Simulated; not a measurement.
The cost of calculations on HfNH2F3

HfNH2F3 has 7 atoms, and is taken here with a charge of +1 and with spin multiplicity 2. A run at the PBE0/def2-TZVPD level (218 basis functions) took 6.9 s, on 2 threads of an Arm Neoverse V2. Every run below took under five minutes.

Neighbour distances: Hf–F 1.91 to 1.92 Å, Hf–N 2.02 Å, N–H 1.02 Å. Single point, computed with an electronic-structure code. Settings: def2-TZVPD (218 functions); unrestricted; core potential. PBE0 took 6.9 s on 2 threads of an Arm Neoverse V2. Result: energy −403.22604 hartree.

Another geometry was used too. Neighbour distances: Hf–F 2.13 to 2.14 Å, Hf–N 2.26 Å, N–H 1.13 Å. The geometry need not be a minimum. Single point, computed with an electronic-structure code. Settings: ANO-RCC-VTZP (252 functions); unrestricted; no search from other starts. r²SCAN0-D3(BJ)-ATM took 2.7 min on 4 threads of an Arm Neoverse V1. Result: energy −15435.57338 hartree.

The PBE0/def2-TZVPD run was launched with:
    dft run input.yaml --threads 2 --pin off --max-ram 5220MiB --events-out events.jsonl --progress --plain --runs-dir runs

Each time is the wall time of a single run on a shared host, where other jobs can slow it. The times of the program are those of a development build of December 2026. Unless noted, its times include a search for a lower state from other starts. Results belong to these settings; their convergence is not shown here.
